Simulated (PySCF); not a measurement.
# The cost of calculations on C2H13NSi3

C2H13NSi3 (SMILES NC[SiH2]C([SiH3])[SiH3]) has 19 atoms, and is taken here as neutral and with spin multiplicity 1. An NMR calculation at the B3LYP/pcSseg-1 level (188 basis functions) finished in 25 s in PySCF, on 1 thread of an Arm Neoverse V1. Every run below took under a minute.

Neighbour distances include: Si–C 1.88 to 1.90 Å, C–N 1.46 Å, Si–H 1.50 Å, N–H 1.02 Å. NMR calculations, run with PySCF 2.14.0 (with in-house routines). Settings: pcSseg-1 (188 functions); density fitting. Each one ran with 1 thread of an Arm Neoverse V1.

| Method | Mean C shielding (ppm) | Mean H shielding (ppm) | HOMO–LUMO gap (eV) | Wall time | Notes |
| --- | --- | --- | --- | --- | --- |
| B3LYP | 175.4 | 28.60 | 6.23 | 25 s |  |
| PBE0 | 182.5 | 28.40 | 6.71 | 26 s | continuum solvent, cyclohexane |

No cost ratio is given, since the runs differ in settings.

Times are wall-clock times, each measured once on a host shared with other jobs, which makes it rough. Results belong to these settings; their convergence is not shown here.
